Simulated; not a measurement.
C2H6BCl: results and run times by method

C2H6BCl (SMILES BCCCl) has 10 atoms, and is taken here as neutral and with spin multiplicity 1. A run at the CCSD(T)/def2-TZVPP level (219 basis functions) needed 71 s, on 2 threads of an Arm Neoverse V2.

Neighbour distances include: C–Cl 1.79 Å, C–C 1.51 Å, B–C 1.56 Å, C–H 1.09 to 1.11 Å. Single points, run with an electronic-structure code. Each run used 2 threads of an Arm Neoverse V2.

Method      Basis                       Energy (hartree)  Correlation energy (hartree)  HOMO–LUMO gap (eV)  Dipole (D)  Wall time  Notes
BLYP-D4     def2-TZVPP (219 functions)  −564.84569        –                             4.44                –           1.9 s
revPBE-D4   def2-TZVPP (219 functions)  −564.80300        –                             4.51                –           1.9 s
B97M-V      def2-TZVPP (219 functions)  −564.79312        –                             5.16                –           10 s
r²SCAN-D4   def2-TZVPP (219 functions)  −564.79941        –                             5.15                2.24        4.8 s      also forces
HSE06-D4    def2-TZVPP (219 functions)  −564.60098        –                             6.08                –           3.0 s
PBE0-D4     def2-TZVPP (219 functions)  −564.61636        –                             6.87                –           2.8 s
r²SCAN0-D4  def2-TZVPP (219 functions)  −564.79146        –                             7.31                –           4.5 s
PBE-QIDH    def2-TZVPP (219 functions)  −564.51383        –                             –                   –           5.5 s      8 frozen orbitals
MP2         def2-QZVPP (421 functions)  −564.15064        −0.68728                      –                   –           19 s       8 frozen orbitals
RPA@PBE     def2-TZVPP (219 functions)  −564.50771        −1.10132                      –                   –           4.8 s      8 frozen orbitals
CCSD(T)     def2-TZVPP (219 functions)  −564.16396        −0.71840                      –                   –           71 s       8 frozen orbitals

With matching settings and hardware, PBE-QIDH/def2-TZVPP took about 2.8 times as long as BLYP-D4/def2-TZVPP, RPA@PBE/def2-TZVPP about 2.5 times and CCSD(T)/def2-TZVPP about 36 times. No ratio to BLYP-D4/def2-TZVPP is drawn for r²SCAN-D4/def2-TZVPP or MP2/def2-QZVPP, since the runs differ in settings.

The CCSD(T)/def2-TZVPP run was launched with:
    dft run in.yaml --threads 2 --pin off --events-out ev --progress --plain --max-ram 4352MiB

Each time is the wall time of a single run on a shared host, where other jobs can slow it. The times of the program are those of a development build of December 2026. Unless noted, its times include a search for a lower state from other starts. Results belong to these settings; their convergence is not shown here.
